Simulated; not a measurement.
# How long does r²SCAN take for CuN2H3?

CuN2H3 has 6 atoms, and is taken here as neutral and with spin multiplicity 1. A run at the r²SCAN-D4/def2-SVP level (74 basis functions) finished in 5.4 s, on 1 thread of an AMD EPYC (Zen 3). Every run below took under ten seconds.

Neighbour distances: Cu–N 1.77 to 2.17 Å, N–N 1.17 Å, Cu–H 1.44 to 1.46 Å, N–H 1.04 Å. Single points, run with an electronic-structure code. Hardware for each run: 1 thread of an AMD EPYC (Zen 3).
- r²SCAN-D4 (def2-SVP, 74 functions; no search from other starts): 5.4 s; energy −1751.29827 hartree
- HF (STO-3G, 31 functions): 2.9 s; energy −1729.33935 hartree

No cost ratio is given, since the runs differ in settings.

The r²SCAN-D4/def2-SVP run was launched with `dft run input.yaml --threads 1 --pin off --max-ram 2610MiB --events-out events.jsonl --progress --plain --runs-dir runs`.

Each time is the wall time of a single run on a host shared with other jobs, which makes it rough. The times of the program are those of a development build of December 2026. Unless noted, its times include a search for a lower state from other starts. The results hold for the settings shown, and need not be converged.
